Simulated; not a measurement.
# SiH4SOF2: results and run times by method

SiH4SOF2 has 9 atoms, and is taken here as neutral and with spin multiplicity 1. A geometry optimisation at the B3LYP/def2-SVP level (98 basis functions) needed 25 s, on 2 threads of an Intel Xeon 6975P-C (Granite Rapids). Every run below took under five minutes.

Neighbour distances at the start include: Si–S 2.15 Å, Si–F 1.61 to 1.62 Å, Si–O 1.63 Å, S–H 1.36 Å. No bond of normal length joins SiH2SOF2 and H2, which come within 2.61 Å. Geometry optimisation, run with an electronic-structure code. Settings: def2-SVP (98 functions). B3LYP took 25 s on 2 threads of an Intel Xeon 6975P-C (Granite Rapids). Result: energy −964.77352 hartree, dipole 2.26 D.

Neighbour distances at the start include: Si–S 2.14 Å, Si–F 1.60 to 1.61 Å, Si–O 1.63 Å, S–H 1.36 Å. No bond of normal length joins SiH2SOF2 and H2, which come within 2.51 Å. Geometry optimisation, computed with an electronic-structure code. Settings: def2-SVP (98 functions). PBE0-D4 took 61 s on 2 threads of an Intel Xeon Platinum 8259CL (Cascade Lake). Result: energy −964.21055 hartree, dipole 2.27 D.

The B3LYP run was launched with `dft run input.yaml --threads 2 --pin off --max-ram 3072MiB --backend cpu --events-out ev --progress --plain --runs-dir out`.

Times are wall-clock times, each measured once on a host shared with other jobs, which makes it rough. The times of the program are those of a development build of December 2026. Unless noted, its times include a search for a lower state from other starts. The results hold for the settings shown, and need not be converged.
